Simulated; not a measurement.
# Timings for Be9S9: PBE, HSE06 and more

The system is a slab of composition Be9S9. A run at the HSE06 level (18 atoms, 6×4×1 k mesh) needed 1.9 min, on 4 threads of an Intel Xeon 6975P-C (Granite Rapids). Every run below took under five minutes.

Cell: 18 atoms, edges of 3.448, 4.876 and 27.791 Å, angles of 90°. Single points, run with an electronic-structure code. Settings: plane waves to 420 eV with PAW (an earlier set); no spin polarisation. Hardware for each run: 4 threads of an Intel Xeon 6975P-C (Granite Rapids).
- PBE (12×8×1 mesh; also forces): 15 s; gap 2.79 eV, largest force 0.008 eV/Å
- HSE06 (6×4×1 mesh): 1.9 min; gap 3.75 eV

No cost ratio is given, since the runs differ in settings.

Another structure of this composition, at the start: 18 atoms, edges of 3.435, 4.858 and 27.740 Å, angles of 90°. Relaxation of the atoms, computed with an electronic-structure code. Settings: plane waves to 500 eV with PAW (an earlier set); a 7×5×1 k mesh; no spin polarisation. r²SCAN+rVV10 took 3.7 min on 4 threads of an AMD EPYC 7R43 (Zen 3). Result: gap 3.39 eV.

The HSE06 run was launched with `dft run input.yaml --threads 4 --pin off --max-ram 10240MiB --backend cpu --events-out ev --progress --plain --runs-dir out`.

Each time is the wall time of a single run on a shared host, where other jobs can slow it. The times of the program are those of a development build of December 2026. Gaps lie between the cell's highest filled and lowest empty level on the k mesh. Results belong to these settings; their convergence is not shown here.
